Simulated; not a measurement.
# Timings for SnSiNH2F: HF and r²SCAN

SnSiNH2F (SMILES N=[SiH][Sn][F]) has 6 atoms, and is taken here as neutral and with spin multiplicity 1. A run at the r²SCAN-D4/def2-SVP level (82 basis functions) took 1.4 s, on 2 threads of an AMD EPYC 7R43 (Zen 3). Every run below took under ten seconds.

Neighbour distances include: Sn–Si 2.63 Å, Sn–F 2.06 Å, Si–N 1.63 Å, Si–H 1.49 Å. Single points, run with an electronic-structure code. Hardware for each run: 2 threads of an AMD EPYC 7R43 (Zen 3).

| Method | Basis | Energy (hartree) | HOMO–LUMO gap (eV) | Wall time | Notes |
| --- | --- | --- | --- | --- | --- |
| r²SCAN-D4 | def2-SVP (82 functions) | −659.33995 | 1.31 | 1.4 s | no search from other starts; core potential |
| HF | STO-3G (48 functions) | −6401.71474 | – | 0.77 s |  |

No cost ratio is given, since the runs differ in settings.

The r²SCAN-D4/def2-SVP run was launched with `dft run input.yaml --threads 2 --pin off --max-ram 4350MiB --events-out events.jsonl --progress --plain --runs-dir runs`.

Times are wall-clock times, each measured once on a host shared with other jobs, which makes it rough. The program was a development build of December 2026, and later builds may differ in speed. Unless noted, its times include a search for a lower state from other starts. Results belong to these settings; their convergence is not shown here.
